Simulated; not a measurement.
# Timings for InN2H2F: r²SCAN and PBE0

InN2H2F has 6 atoms, and is taken here as neutral and with spin multiplicity 3, which need not be its ground state. A run at the PBE0/def2-TZVPD level (188 basis functions) finished in 9.6 s, on 1 thread of an Intel Xeon 6975P-C (Granite Rapids).

Neighbour distances: In–F 2.07 Å, N–N 1.23 Å, N–H 1.04 to 1.06 Å. No bond of normal length joins InF and N2H2, which come within 1.71 Å. Single point, computed with an electronic-structure code. Settings: def2-TZVPD (188 functions); unrestricted; core potential. PBE0 took 9.6 s on 1 thread of an Intel Xeon 6975P-C (Granite Rapids). Result: energy −400.49298 hartree.

Another geometry was used too. Neighbour distances: In–F 2.10 Å, N–N 1.23 Å, N–H 1.04 Å. No bond of normal length joins InF and N2H2, which come within 1.95 Å. Single point, computed with an electronic-structure code. Settings: def2-SVP (78 functions); unrestricted; no search from other starts; core potential. r²SCAN-D4 took 3.9 s on 1 thread of an Intel Xeon 6975P-C (Granite Rapids). Result: energy −400.42232 hartree.

The PBE0/def2-TZVPD run was launched with `dft run input.yaml --threads 1 --pin off --max-ram 2610MiB --events-out events.jsonl --progress --plain --runs-dir runs`.

Each time is the wall time of a single run on a host shared with other jobs, which makes it rough. The program was a development build of December 2026, and later builds may differ in speed. Unless noted, its times include a search for a lower state from other starts. Results belong to these settings; their convergence is not shown here.
